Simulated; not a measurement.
WAl4 at 5 levels of theory: results, times and hardware

WAl4 has 5 atoms, and is taken here as neutral and with spin multiplicity 3, which need not be its ground state. A run at the B2PLYP/def2-TZVP level (188 basis functions) took 17 s, on 4 threads of an Arm Neoverse V2, building on an earlier run. Every run below took under a minute.

Neighbour distances: W–Al 2.44 to 2.54 Å, Al–Al 2.97 Å. Single points, run with an electronic-structure code. Settings: def2-TZVP (188 functions); unrestricted; no search from other starts; core potential; started from an earlier run. Each one ran with 4 threads of an Arm Neoverse V2.

Method     Energy (hartree)  Wall time  Notes
BLYP-D4    −1036.82234       5.5 s
PBE-D4     −1036.32537       5.0 s
r²SCAN-D4  −1036.71591       16 s
PBE0-D4    −1036.32987       14 s
B2PLYP     −1036.18449       17 s       20 frozen orbitals

No ratio to PBE-D4 is drawn for r²SCAN-D4, PBE0-D4 or B2PLYP, because of a start from an earlier run. ⟨S²⟩ of the unrestricted determinant reaches 2.36, against 2.00 for a pure spin state.

The B2PLYP run was launched with:
    dft run in.yaml --threads 4 --pin off --events-out ev --progress --plain --max-ram 4787MiB

Each time is the wall time of a single run on a host shared with other jobs, which makes it rough. The program was a development build of December 2026, and later builds may differ in speed. Results belong to these settings; their convergence is not shown here.
